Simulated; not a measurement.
# C2H8BGeN at 8 levels of theory: results, times and hardware

C2H8BGeN has 13 atoms, and is taken here as neutral and with spin multiplicity 1. A run at the CCSD(T)/def2-TZVPP level (284 basis functions) finished in 10 s, on one NVIDIA H100 GPU and 2 threads of an AMD EPYC 7R13 (Zen 3). Every run below took under a minute.

Neighbour distances include: Ge–N 1.87 Å, Ge–C 1.96 Å, B–Ge 2.42 Å, B–N 1.41 Å. Single points, computed with an electronic-structure code. Hardware for each run: one NVIDIA H100 GPU and 2 threads of an AMD EPYC 7R13 (Zen 3).

| Method | Basis | Energy (hartree) | Correlation energy (hartree) | HOMO–LUMO gap (eV) | Dipole (D) | Wall time | Notes |
| --- | --- | --- | --- | --- | --- | --- | --- |
| PBE-D4 | def2-TZVPP (284 functions) | −2237.20954 | – | 5.84 | 0.49 | 5.5 s | also forces |
| r²SCAN-D4 | def2-TZVPP (284 functions) | −2237.63771 | – | 6.41 | 0.45 | 5.5 s | also forces |
| PBE0-D4 | def2-TZVPP (284 functions) | −2237.29046 | – | 7.89 | – | 7.5 s |  |
| ωB97M-V | def2-TZVPP (284 functions) | −2237.54339 | – | 11.75 | 0.55 | 8.5 s | also forces |
| ωB97X-V | def2-TZVPP (284 functions) | −2237.50888 | – | 12.19 | – | 8.5 s |  |
| B2PLYP | def2-TZVPP (284 functions) | −2237.22614 | – | – | – | 8.0 s | 13 frozen orbitals |
| MP2 | def2-QZVPP (557 functions) | −2236.27195 | −1.21893 | – | – | 9.0 s | 13 frozen orbitals |
| CCSD(T) | def2-TZVPP (284 functions) | −2235.99482 | −0.99113 | – | – | 10 s | 13 frozen orbitals |

No ratio to PBE-D4/def2-TZVPP is drawn for the higher levels, because of different settings or a GPU on a shared host.

The CCSD(T)/def2-TZVPP run was launched with `dft run in.yaml --threads 2 --pin off --events-out ev --progress --plain --max-ram 32768MiB --backend cuda --devices 0, --max-vram 18GiB`.

Times are wall-clock times, each measured once on a shared host, where other jobs can slow it. Other jobs may have used the GPU too. The program was a development build of December 2026, and later builds may differ in speed. Unless noted, its times include a search for a lower state from other starts. The results hold for the settings shown, and need not be converged.
